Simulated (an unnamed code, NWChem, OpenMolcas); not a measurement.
# The cost of calculations on C3H9N

C3H9N has 13 atoms, and is taken here with a charge of +1 and with spin multiplicity 2. A run at the CCSD(T)/cc-pVDZ level (101 basis functions) finished in 32 s in the unnamed code, on 1 thread of an Intel Xeon Platinum 8488C (Sapphire Rapids).

Neighbour distances: C–N 1.45 Å, C–C 1.52 to 1.53 Å, N–H 1.01 Å, C–H 1.09 to 1.10 Å. Single points, run with the unnamed code. Settings: cc-pVDZ (101 functions); unrestricted. Each run used 1 thread of an Intel Xeon Platinum 8488C (Sapphire Rapids).

| Method | Energy (hartree) | Correlation energy (hartree) | Wall time | Notes |
| --- | --- | --- | --- | --- |
| MP2 | −173.57400 | −0.56960 | 1.6 s | 4 frozen orbitals |
| CCSD | −173.63712 | −0.63273 | 19 s | 4 frozen orbitals |
| CCSD(T) | −173.65493 | −0.65053 | 32 s | 4 frozen orbitals |

No ratio to MP2 is drawn for CCSD or CCSD(T), because of searches for a lower state. MP2 gives 88 % of the correlation energy of CCSD(T).

The geometry is the same as above. Single point, run with NWChem 7.3.0. Settings: 6-31G*; unrestricted; ωB97X. Result: energy −174.10017 hartree.

The geometry is the same as above. Single point with forces, computed with OpenMolcas 26.06. Settings: def2-TZVP (178 functions); unrestricted; RICD fitting; N12. Result: energy −174.17438 hartree.

The CCSD(T)/cc-pVDZ run was launched with `dft run run.yaml --threads 1 --pin off --max-ram 3480MiB --events-out events.jsonl --progress --plain --runs-dir runs`.

Each time is the wall time of a single run on a shared host, where other jobs can slow it. The times of the unnamed code are those of a development build of December 2026. Unless noted, its times include a search for a lower state from other starts. Results belong to these settings; their convergence is not shown here.
